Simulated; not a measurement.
Timings for Mg64Si31Cl: r²SCAN and HSE06

The system is a supercell of composition Mg64Si31Cl with a charge of +1 per cell. A run at the HSE06 level (96 atoms, 1×1×1 shifted k mesh) needed 38 s, on one NVIDIA GB200 GPU and 8 threads of an Arm Neoverse V2.

Cell: 96 atoms, edges of 12.649 Å, angles of 90°, 21.08 Å³ per atom. Single points with forces, populations and analysis of states, computed with an electronic-structure code. Settings: a 1×1×1 shifted k mesh; no spin polarisation; symmetry off. Each run used one NVIDIA GB200 GPU and 8 threads of an Arm Neoverse V2.

Method  Basis        Gap (eV)  Largest force (eV/Å)  Wall time
r²SCAN  PAW, 500 eV  0.31      0.072                 6.4 s
HSE06   PAW, 420 eV  –         0.053                 38 s

No ratio is drawn from the two times, since the runs differ in settings. At one k point in this cell, the results of HSE06 may be off.

The HSE06 run was launched with:
    dft run in.yaml --threads 8 --pin off --max-ram 118750MiB --runs-dir r --events-out ev --progress --plain --backend cuda --devices 0, --max-vram 170GiB

Each time is the wall time of a single run on a host shared with other jobs, which makes it rough. Other jobs may have used the GPU too. The times of the program are those of a development build of December 2026. Gaps lie between the cell's highest filled and lowest empty level on the k mesh. Results belong to these settings; their convergence is not shown here.
